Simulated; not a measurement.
# What PBE and CCSD(T) cost for GaH2SO

GaH2SO has 5 atoms, and is taken here with a charge of −1 and with spin multiplicity 1. A run at the CCSD(T)/def2-TZVPPD level (179 basis functions) needed 20 s, on 2 threads of an Intel Xeon 6975P-C (Granite Rapids). Every run below took under a minute.

Neighbour distances: Ga–S 2.30 Å, S–O 1.72 Å, Ga–H 1.68 Å, O–H 0.97 Å. Single points, run with an electronic-structure code. Settings: def2-TZVPPD (179 functions). Each one ran with 2 threads of an Intel Xeon 6975P-C (Granite Rapids).

| Method | Energy (hartree) | Correlation energy (hartree) | HOMO–LUMO gap (eV) | Wall time | Notes |
| --- | --- | --- | --- | --- | --- |
| PBE-D4 | −2399.02488 | – | – | 1.1 s |  |
| r²SCAN-D4 | −2399.48029 | – | – | 2.2 s |  |
| B3LYP-D4 | −2399.63586 | – | – | 2.1 s |  |
| PBE0-D4 | −2399.08413 | – | 3.94 | 1.8 s |  |
| ωB97M-V | −2399.40464 | – | – | 5.5 s |  |
| CCSD(T) | −2397.56404 | −0.70945 | – | 20 s | 15 frozen orbitals |

On like hardware and at like settings, r²SCAN-D4 took about 2.0 times as long as PBE-D4, ωB97M-V about 5.0 times and CCSD(T) about 18 times.

The CCSD(T) run was launched with `dft run in.yaml --threads 2 --pin off --events-out ev --progress --plain --max-ram 4352MiB`.

Times are wall-clock times, each measured once on a host shared with other jobs, which makes it rough. The times of the program are those of a development build of December 2026. Unless noted, its times include a search for a lower state from other starts. Results belong to these settings; their convergence is not shown here.
